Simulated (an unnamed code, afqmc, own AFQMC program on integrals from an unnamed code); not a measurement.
# InBr2 at 13 levels of theory: results, times and hardware

InBr2 (SMILES [Br][In][Br]) has 3 atoms, and is taken here as neutral and with spin multiplicity 2.

Neighbour distances: In–Br 2.50 Å. Single points, run with the unnamed code. Settings: unrestricted; core potential. Each one ran with 4 threads of an Intel Xeon Platinum 8488C (Sapphire Rapids).

| Method | Basis | Energy (hartree) | Correlation energy (hartree) | Dipole (D) | Wall time | Notes |
| --- | --- | --- | --- | --- | --- | --- |
| LDA | def2-TZVPP (146 functions) | −5331.11457 | – | – | 1.8 s |  |
| revPBE-D4 | def2-TZVPP (146 functions) | −5338.16228 | – | – | 1.1 s |  |
| B97M-V | def2-TZVPP (146 functions) | −5337.62018 | – | – | 4.5 s |  |
| r²SCAN-D4 | def2-TZVPP (146 functions) | −5338.59118 | – | 2.21 | 2.6 s | also forces |
| HSE06-D4 | def2-TZVPP (146 functions) | −5337.96394 | – | – | 2.6 s |  |
| PBE0-D4 | def2-TZVPP (146 functions) | −5337.95580 | – | – | 2.5 s |  |
| ωB97X-V | def2-TZVPP (146 functions) | −5338.04721 | – | – | 6.5 s |  |
| B2PLYP | def2-TZVPP (146 functions) | −5337.56702 | – | – | 3.2 s | 22 frozen orbitals |
| MP2 | def2-QZVPP (260 functions) | −5335.88408 | −1.62124 | – | 7.5 s | 22 frozen orbitals |
| RPA@PBE | def2-TZVPP (146 functions) | −5335.26859 | −1.16277 | – | 4.2 s | 22 frozen orbitals |
| CCSD(T) | def2-TZVPP (146 functions) | −5334.99162 | −0.82840 | – | 21 s | 22 frozen orbitals |

No ratio to LDA/def2-TZVPP is drawn for the higher levels, because of different settings or searches for a lower state.

Another geometry was used too. Neighbour distances: In–Br 2.53 Å. Single point, run with afqmc (an in-house AFQMC program). Settings: def2-TZVP (146 functions); unrestricted; 17 correlated electrons; integrals made beforehand. AFQMC/CISD (phaseless, with the CISD trial state; statistical error 0.23 millihartree) result: energy −5334.57311 hartree.

Neighbour distances at the start: In–Br 2.48 to 2.49 Å. Geometry optimisation, computed with the unnamed code. Settings: def2-SVP (90 functions); unrestricted; core potential. PBE0 took 11 s on one NVIDIA H100 GPU and 1 thread of an AMD EPYC 7R13 (Zen 3). Result: energy −5337.32011 hartree, dipole 2.33 D.

The AFQMC/CISD/def2-TZVP run was launched with `afqmc ham --method phaseless --trial cisd --walkers 1200 --populations 20 --least-time 60 --time-step 0.005 --steps-per-block 50 --equilibration-blocks 28 --max-blocks 4000 --target-error 0.00024 --factor-cut 1e-05 --start spin_pure --seed 4131 --release-times 0.24,0.51,0.99,1.5 --release-step 0.03 --release-every 4 --taylor-order 6`.

Each time is the wall time of a single run on a shared host, where other jobs can slow it. Other jobs may have used the GPU too. The times of the unnamed code are those of a development build of December 2026. Unless noted, its times include a search for a lower state from other starts. Results belong to these settings; their convergence is not shown here.
